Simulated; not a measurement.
# Timings for HfSi4: LDA, CCSD(T) and more

HfSi4 has 5 atoms, and is taken here with a charge of −1 and with spin multiplicity 2. A run at the CCSD(T)/def2-SVPD level (131 basis functions) took 23 s, on 4 threads of an Intel Xeon Platinum 8581C (Emerald Rapids), building on an earlier run.

Neighbour distances: Hf–Si 2.53 to 2.65 Å, Si–Si 2.25 to 2.36 Å. Single points, computed with an electronic-structure code. Settings: unrestricted; no search from other starts; core potential; started from an earlier run. Each run used 4 threads of an Intel Xeon Platinum 8581C (Emerald Rapids).

| Method | Basis | Energy (hartree) | Correlation energy (hartree) | Wall time | Notes |
| --- | --- | --- | --- | --- | --- |
| LDA | def2-TZVPD (215 functions) | −1201.30933 | – | 2.0 s |  |
| BLYP-D4 | def2-TZVPD (215 functions) | −1205.98384 | – | 3.5 s |  |
| r²SCAN-D4 | def2-TZVPD (215 functions) | −1205.90615 | – | 18 s |  |
| BHLYP-D4 | def2-TZVPD (215 functions) | −1205.85355 | – | 16 s |  |
| PBE0-D4 | def2-TZVPD (215 functions) | −1205.49991 | – | 9.0 s |  |
| MP2 | def2-TZVPD (215 functions) | −1203.84909 | −0.72929 | 5.5 s | 20 frozen orbitals |
| CCSD(T) | def2-SVPD (131 functions) | −1203.39799 | −0.68351 | 23 s | 20 frozen orbitals |

No ratio to LDA/def2-TZVPD is drawn for the higher levels, because of different settings or a start from an earlier run. The highest filled level lies above zero in at least one run, where the extra charge is then held only by the finite basis. ⟨S²⟩ of the unrestricted determinant reaches 1.47, against 0.75 for a pure spin state. The T1 diagnostic reaches 0.084, so coupled cluster is less dependable here than usual.

The CCSD(T)/def2-SVPD run was launched with `dft run in.yaml --threads 4 --pin off --events-out ev --progress --plain --max-ram 4787MiB`.

Times are wall-clock times, each measured once on a shared host, where other jobs can slow it. The program was a development build of December 2026, and later builds may differ in speed. Results belong to these settings; their convergence is not shown here.
